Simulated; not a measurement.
K2ThMo3O12 at 2 levels of theory: results, times and hardware

The system is a periodic cell of composition K2ThMo3O12. A run at the r²SCAN level (36 atoms, 2×2×4 k mesh) needed 2.4 min, on 1 thread of an Intel Xeon 6975P-C (Granite Rapids). Every run below took under five minutes.

Starting cell: 36 atoms, space group C2/c, edges of 10.711, 10.711 and 5.369 Å, angles of 102.9°, 102.9° and 69.1°, 15.38 Å³ per atom. Relaxation of the atoms, computed with an electronic-structure code. Further output: populations and field gradients. Settings: plane waves to 420 eV with PAW; a 2×2×4 k mesh; no spin polarisation. PBE took 3.8 min on 1 thread of an Intel Xeon 6975P-C (Granite Rapids). Result: gap 3.57 eV.

Cell: 36 atoms, space group C2/c, edges of 10.711, 10.711 and 5.369 Å, angles of 102.9°, 102.9° and 69.1°, 15.38 Å³ per atom. Single point with forces, stress, populations and field gradients, run with an electronic-structure code. Settings: plane waves to 500 eV with PAW; a 2×2×4 k mesh; no spin polarisation. r²SCAN took 2.4 min on 1 thread of an Intel Xeon 6975P-C (Granite Rapids). Result: gap 3.92 eV, pressure −1.2 GPa, largest force 0.504 eV/Å.

The forces show that the atoms are well away from equilibrium.

The r²SCAN run was launched with:
    dft run input.yaml --threads 1 --pin off --max-ram 3072MiB --backend cpu --events-out ev --progress --plain --runs-dir out

Times are wall-clock times, each measured once on a shared host, where other jobs can slow it. The program was a development build of December 2026, and later builds may differ in speed. Gaps are read on the k mesh, which can miss the band edges. Results belong to these settings; their convergence is not shown here.
